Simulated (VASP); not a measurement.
HoN at 2 levels of theory: results, times and hardware

The system is a crystal of composition HoN. A run at the r²SCAN level (2 atoms, 12×12×12 k mesh) finished in 21 min in VASP, with 1 MPI rank on an AMD EPYC (Zen 5).

Cell: 2 atoms, space group Pm-3m, edges of 2.988 Å, angles of 90°, 13.34 Å³ per atom. Single points with fields on a grid, computed with VASP 6.6.1. Settings: a 12×12×12 k mesh.

Method  Basis                Gap (eV)  Pressure (GPa)  Net moment (μB)  Wall time  Hardware                      Notes
PBE     PAW (Ho, N), 600 eV  none      −4.5            –                80 s       1 MPI rank, Intel Xeon        no spin polarisation
r²SCAN  PAW (Ho, N), 800 eV  none      −2.8            4.00             21 min     1 MPI rank, AMD EPYC (Zen 5)  spin-polarised; also populations

No cost ratio is given, since the runs differ in hardware and settings. The time of r²SCAN includes a first step with PBE, which took 11 min.

Each step of the r²SCAN run was launched with:
    mpirun -np 1 vasp_std > vasp.out

Times are wall-clock times, each measured once on a shared host, where other jobs can slow it. Some runs may not have reached the lowest state. Results belong to these settings; their convergence is not shown here.
